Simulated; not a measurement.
# Timings for Li2NH: PBE, G₀W₀@PBE and more

The system is a crystal of composition Li2NH. A run at the G₀W₀@PBE level (4 atoms, 6×6×6 k mesh) finished in 2.2 min, on 2 threads of an Arm Neoverse V2. Every run below took under five minutes.

Cell: 4 atoms, space group Imm2, edges of 3.630 Å, angles of 121.9°, 83.4° and 125.8°, 7.89 Å³ per atom. Single points, computed with an electronic-structure code. Settings: no spin polarisation.

| Method | Basis | k mesh | Gap (eV) | Pressure (GPa) | Largest force (eV/Å) | Wall time | Hardware | Notes |
| --- | --- | --- | --- | --- | --- | --- | --- | --- |
| PBE | PAW, 420 eV | 10×10×10 | 3.09 | 1.9 | 0.321 | 3.0 s | 2 threads, Arm Neoverse V2 | also forces, stress and bands on a path |
| r²SCAN | PAW, 500 eV | 8×8×8 | 3.67 | 0.0 | 0.004 | 3.2 s | 2 threads, Arm Neoverse V2 | also forces and stress |
| HF | PAW, 420 eV | 8×8×8 | 11.47 | −0.5 | 0.924 | 3.3 min | 2 threads, Arm Neoverse N1 | also forces, stress and bands on a path |
| HSE06 | PAW, 420 eV | 6×6×6 | 4.28 | −0.6 | 0.051 | 10 s | 4 threads, Arm Neoverse V2 | also forces and stress |
| HSE06 | PAW, 420 eV | 8×8×8 | 4.28 | −0.6 | 0.050 | 2.6 min | 2 threads, Arm Neoverse N1 | also forces, stress, bands on a path and fields on a grid |
| PBE0 | PAW, 420 eV | 8×8×8 | 5.00 | −0.6 | 0.055 | 2.6 min | 2 threads, Arm Neoverse N1 | also forces, stress, bands on a path and fields on a grid |
| G₀W₀@HSE06 | PAW, 420 eV | 6×6×6 | 5.32 | – | – | 3.4 min | 2 threads, Arm Neoverse V2 | 118 empty bands; screening to 140 eV; contour deformation |
| G₀W₀@LDA | PAW, 420 eV | 6×6×6 | 4.66 | – | – | 2.5 min | 2 threads, Arm Neoverse V2 | 118 empty bands; screening to 140 eV; contour deformation |
| G₀W₀@PBE | PAW, 420 eV | 6×6×6 | 4.64 | – | – | 2.2 min | 2 threads, Arm Neoverse V2 | 118 empty bands; screening to 140 eV; contour deformation |

No ratio to PBE is drawn for the higher levels, since the runs differ in hardware or settings. The 5.32 eV of G₀W₀@HSE06 is a quasiparticle gap; its starting point has 4.28 eV.

The starting cell is the same as above. Relaxation of cell and atoms, run with an electronic-structure code. Further output: fields on a grid. Settings: plane waves to 420 eV with PAW; a 6×6×6 k mesh; no spin polarisation. HSE06 took 3.3 min on 2 threads of an Arm Neoverse N1. Result: relaxed volume 7.80 Å³/atom, gap 4.30 eV.

Starting cell: 4 atoms, space group Imm2, edges of 3.664 Å, angles of 122°, 83.1° and 126.2°, 8.07 Å³ per atom. Relaxations of cell and atoms, run with an electronic-structure code. Settings: a 10×10×10 k mesh; no spin polarisation. Each one ran with 2 threads of an Arm Neoverse N1.

| Method | Basis | Relaxed volume (Å³/atom) | Gap (eV) | Wall time |
| --- | --- | --- | --- | --- |
| PBEsol | PAW, 420 eV | 7.74 | 2.97 | 36 s |
| r²SCAN | PAW, 500 eV | 7.89 | 3.67 | 42 s |

No ratio is drawn from the two times, since the runs differ in settings.

The G₀W₀@PBE run was launched with `dft run input.yaml --threads 2 --pin off --max-ram 3686MiB --backend cpu --events-out ev --progress --plain --runs-dir out`.

Times are wall-clock times, each measured once on a shared host, where other jobs can slow it. The times of the program are those of a development build of December 2026. Gaps are read on the k mesh, which can miss the band edges. Results belong to these settings; their convergence is not shown here.
